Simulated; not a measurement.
# How long does r²SCAN take for Mg3Cd5O8?

The system is a periodic cell of composition Mg3Cd5O8. A run at the r²SCAN level (64 atoms, 1×1×1 shifted k mesh) needed 4.6 s, on one NVIDIA GB300 GPU and 8 threads of an Arm Neoverse V2. Every run below took under ten seconds.

Cell: 64 atoms, space group C222, edges of 9.085 Å, angles of 90°, 11.72 Å³ per atom. Single point with forces, populations and analysis of states, run with an electronic-structure code. Settings: plane waves to 500 eV with PAW; a 1×1×1 shifted k mesh; no spin polarisation; symmetry off. r²SCAN took 4.6 s on one NVIDIA GB300 GPU and 8 threads of an Arm Neoverse V2. Result: gap 2.29 eV, largest force 0.063 eV/Å.

Starting cell: 64 atoms, space group P1, edges of 9.019 Å, angles of 90°, 11.46 Å³ per atom. Relaxation of the atoms and part of the cell, computed with an electronic-structure code. Further output: populations. Settings: plane waves to 420 eV with PAW; a 1×1×1 shifted k mesh; no spin polarisation; symmetry off. PBEsol took 9.4 s on one NVIDIA GB300 GPU and 8 threads of an Arm Neoverse V2. Result: relaxed volume 11.72 Å³/atom, gap 1.73 eV.

The r²SCAN run was launched with `dft run in.yaml --threads 8 --pin off --max-ram 118750MiB --runs-dir r --events-out ev --progress --plain --backend cuda --devices 0,`.

Times are wall-clock times, each measured once on a host shared with other jobs, which makes it rough. Other jobs may have used the GPU too. The times of the program are those of a development build of December 2026. Gaps are read on the k mesh, which can miss the band edges. The results hold for the settings shown, and need not be converged.
